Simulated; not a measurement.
# Timings for C14H10N2O4W: PBE, PBE0 and more

C14H10N2O4W has 31 atoms, and is taken here with a charge of +1 and with spin multiplicity 2. A run at the PBE0-D4/def2-TZVP level (720 basis functions) finished in 11 s, on one NVIDIA H100 GPU and 2 threads of an AMD EPYC 7R13 (Zen 3). Every run below took under a minute.

Neighbour distances include: W–N 2.23 Å, W–C 2.04 Å, C–O 1.16 Å, C–N 1.36 Å. Single points, run with an electronic-structure code. Settings: def2-TZVP (720 functions); unrestricted; no search from other starts; density fitting; core potential. Each one ran with one NVIDIA H100 GPU and 2 threads of an AMD EPYC 7R13 (Zen 3).

| Method | Energy (hartree) | Wall time | Notes |
| --- | --- | --- | --- |
| PBE-D4 | −1016.26251 | 6.5 s | started from an earlier run |
| revPBE-D4 | −1017.21728 | 6.5 s | started from an earlier run |
| r²SCAN-D4 | −1016.82007 | 10 s | started from an earlier run |
| LC-ωPBE | −1016.55747 | 19 s | started from an earlier run |
| PBE0-D4 | −1016.19685 | 11 s |  |
| ωB97X-V | −1016.92289 | 20 s | started from an earlier run |

No ratio to PBE-D4 is drawn for the higher levels, because of different settings or a start from an earlier run.

The PBE0-D4 run was launched with `dft run in.yaml --threads 2 --pin off --events-out ev --progress --plain --max-ram 20480MiB --backend cuda --devices 0, --max-vram 18GiB`.

Each time is the wall time of a single run on a host shared with other jobs, which makes it rough. Other jobs may have used the GPU too. The program was a development build of December 2026, and later builds may differ in speed. The results hold for the settings shown, and need not be converged.
